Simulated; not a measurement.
Timings for Cu4Al: PBE and r²SCAN

The system is a crystal of composition Cu4Al. A run at the r²SCAN level (5 atoms, 12×12×12 k mesh) finished in 1.8 min, on 1 thread of an Intel Xeon Platinum 8375C (Ice Lake). Every run below took under five minutes.

Cell: 5 atoms, space group R-3m, edges of 4.852 Å, angles of 50.3°, 12.44 Å³ per atom. Single points with forces and stress, run with an electronic-structure code. Settings: a 12×12×12 k mesh; no spin polarisation. Each run used 1 thread of an Intel Xeon Platinum 8375C (Ice Lake).

Method  Basis        Gap (eV)  Pressure (GPa)  Largest force (eV/Å)  Wall time  Notes
PBE     PAW, 420 eV  none      0.0             0.004                 3.5 min    also bands on a path, DOS, Bader charges and populations
r²SCAN  PAW, 500 eV  none      −5.4            0.037                 1.8 min

No ratio is drawn from the two times, since the runs differ in settings.

The r²SCAN run was launched with:
    dft run input.yaml --threads 1 --pin off --max-ram 2560MiB --backend cpu --events-out ev --progress --plain --runs-dir out

Times are wall-clock times, each measured once on a shared host, where other jobs can slow it. The times of the program are those of a development build of December 2026. Results belong to these settings; their convergence is not shown here.
